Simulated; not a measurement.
# What HF and r²SCAN cost for CH2ClGeSi

CH2ClGeSi has 6 atoms, and is taken here with a charge of +1 and with spin multiplicity 1. A run at the r²SCAN-D4/def2-SVP level (92 basis functions) took 1.9 s, on 2 threads of an Arm Neoverse V2. Every run below took under ten seconds.

Neighbour distances: Ge–Cl 2.35 Å, Ge–C 1.92 Å, C–Cl 1.82 Å, Si–C 1.79 Å. No bond of normal length joins CClGeSi, H and H, which come within 0.82 Å. Single points, computed with an electronic-structure code. Hardware for each run: 2 threads of an Arm Neoverse V2.

| Method | Basis | Energy (hartree) | HOMO–LUMO gap (eV) | Wall time | Notes |
| --- | --- | --- | --- | --- | --- |
| r²SCAN-D4 | def2-SVP (92 functions) | −2864.97475 | 2.18 | 1.9 s | no search from other starts |
| HF | STO-3G (43 functions) | −2830.15380 | – | 0.24 s |  |

No cost ratio is given, since the runs differ in settings.

The r²SCAN-D4/def2-SVP run was launched with `dft run input.yaml --threads 2 --pin off --max-ram 4350MiB --events-out events.jsonl --progress --plain --runs-dir runs`.

Times are wall-clock times, each measured once on a shared host, where other jobs can slow it. The times of the program are those of a development build of December 2026. Unless noted, its times include a search for a lower state from other starts. The results hold for the settings shown, and need not be converged.
